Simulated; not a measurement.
The cost of calculations on HfHO2

HfHO2 has 4 atoms, and is taken here as neutral and with spin multiplicity 2. A run at the CCSDT(Q)/def2-SVP level (65 basis functions) needed 47 s, on one NVIDIA H100 GPU and 2 threads of an AMD EPYC 7R13 (Zen 3). Every run below took under five minutes.

Neighbour distances: Hf–O 1.95 Å, Hf–H 1.88 Å. Single points, run with an electronic-structure code. Settings: def2-SVP (65 functions); unrestricted; core potential.

Method    Energy (hartree)  Correlation energy (hartree)  Wall time  Hardware                                            Notes
PBE       −198.77853        –                             12 s       1 thread, AMD EPYC 7R13 (Zen 3)
revPBE    −198.92288        –                             13 s       1 thread, AMD EPYC 7R13 (Zen 3)
r²SCAN    −198.84731        –                             20 s       1 thread, AMD EPYC 7R13 (Zen 3)
HF        −197.60104        –                             11 s       1 thread, AMD EPYC 7R13 (Zen 3)
B3LYP     −198.91496        –                             8.0 s      1 thread, AMD EPYC 7R13 (Zen 3)
PBE0      −198.71230        –                             9.0 s      1 thread, AMD EPYC 7R13 (Zen 3)
ωB97M-V   −198.75215        –                             63 s       1 thread, AMD EPYC 7R13 (Zen 3)
B2PLYP    −198.59828        –                             29 s       1 thread, AMD EPYC 7R13 (Zen 3)                     6 frozen orbitals
RPA@PBE   −198.28150        −0.77062                      18 s       1 thread, AMD EPYC 7R13 (Zen 3)                     6 frozen orbitals
CCSD(T)   −198.08974        −0.49071                      2.0 min    1 thread, AMD EPYC 7R13 (Zen 3)                     6 frozen orbitals
CCSDT(Q)  −198.09734        −0.49830                      47 s       1 × NVIDIA H100 + 2 threads, AMD EPYC 7R13 (Zen 3)  6 frozen orbitals

No ratio to PBE is drawn for the higher levels, because of different hardware or searches for a lower state. Some correlated runs don't start from the lowest Hartree–Fock determinant. ⟨S²⟩ of the unrestricted determinant reaches 1.10, against 0.75 for a pure spin state. CCSDT(Q) lies 7.60 millihartree below CCSD(T). The T1 diagnostic reaches 0.068, so coupled cluster is less dependable here than usual.

The CCSDT(Q) run was launched with:
    dft run in.yaml --threads 2 --pin off --events-out ev --progress --plain --max-ram 16896MiB --backend cuda --devices 0, --max-vram 18GiB

Each time is the wall time of a single run on a shared host, where other jobs can slow it. Other jobs may have used the GPU too. The times of the program are those of a development build of December 2026. Unless noted, its times include a search for a lower state from other starts. The results hold for the settings shown, and need not be converged.
